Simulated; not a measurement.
# Timings for HfNH3Cl2F2: HF and B3LYP

HfNH3Cl2F2 has 9 atoms, and is taken here as neutral and with spin multiplicity 1. A geometry optimisation at the B3LYP-D4/def2-SVP level (125 basis functions) took 81 s, on 4 threads of an Arm Neoverse V2. Every run below took under five minutes.

Neighbour distances at the start include: Hf–Cl 2.36 Å, Hf–F 1.91 Å, Hf–N 2.15 Å, Cl–H 1.34 Å. No bond of normal length joins HfNH2ClF2 and HCl, which come within 2.25 Å. Geometry optimisation, run with an electronic-structure code. Settings: def2-SVP (125 functions); core potential. B3LYP-D4 took 81 s on 4 threads of an Arm Neoverse V2. Result: energy −1224.60907 hartree, dipole 5.84 D.

Neighbour distances at the start include: Hf–Cl 2.38 Å, Hf–F 1.91 Å, Hf–N 2.15 Å, Cl–H 1.33 Å. No bond of normal length joins HfNH2ClF2 and HCl, which come within 2.26 Å. Geometry optimisation, run with an electronic-structure code. Settings: def2-SVP (125 functions); core potential. HF took 83 s on 2 threads of an Arm Neoverse V2. Result: energy −1221.36449 hartree, dipole 3.53 D.

The B3LYP-D4 run was launched with `dft run input.yaml --threads 4 --pin off --max-ram 5120MiB --backend cpu --events-out ev --progress --plain --runs-dir out`.

Each time is the wall time of a single run on a shared host, where other jobs can slow it. The program was a development build of December 2026, and later builds may differ in speed. Unless noted, its times include a search for a lower state from other starts. The results hold for the settings shown, and need not be converged.
